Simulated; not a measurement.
C3H5BF2O2 at 3 levels of theory: results, times and hardware

C3H5BF2O2 (SMILES FB1OCCC(F)O1) has 13 atoms, and is taken here as neutral and with spin multiplicity 1. A run at the CCSD(T)/def2-SVP level (137 basis functions) finished in 58 s, on 2 threads of an Intel Xeon at 2.7 GHz. Every run below took under a minute.

Neighbour distances include: C–F 1.39 Å, C–O 1.40 to 1.43 Å, B–F 1.33 Å, B–O 1.36 to 1.38 Å. Single points, run with an electronic-structure code. Each one ran with 2 threads of an Intel Xeon at 2.7 GHz.

Method   Basis                       Energy (hartree)  Correlation energy (hartree)  Wall time  Notes
MP2      def2-TZVPP (318 functions)  −491.72812        −1.54394                      17 s       8 frozen orbitals
CCSD(T)  def2-SVP (137 functions)    −490.88346        −1.28663                      58 s       8 frozen orbitals

No ratio is drawn from the two times, since the runs differ in settings.

Another geometry was used too. Neighbour distances include: C–F 1.38 Å, C–O 1.38 to 1.42 Å, B–F 1.32 Å, B–O 1.34 to 1.37 Å. Single point, run with an electronic-structure code. Settings: def2-SVP (137 functions); no search from other starts. r²SCAN-D4 took 2.3 s on 2 threads of an Intel Xeon at 2.7 GHz. Result: energy −491.86605 hartree.

The CCSD(T)/def2-SVP run was launched with:
    dft run input.yaml --threads 2 --pin off --max-ram 5220MiB --events-out events.jsonl --progress --plain --runs-dir runs

Times are wall-clock times, each measured once on a shared host, where other jobs can slow it. The program was a development build of December 2026, and later builds may differ in speed. Unless noted, its times include a search for a lower state from other starts. Results belong to these settings; their convergence is not shown here.
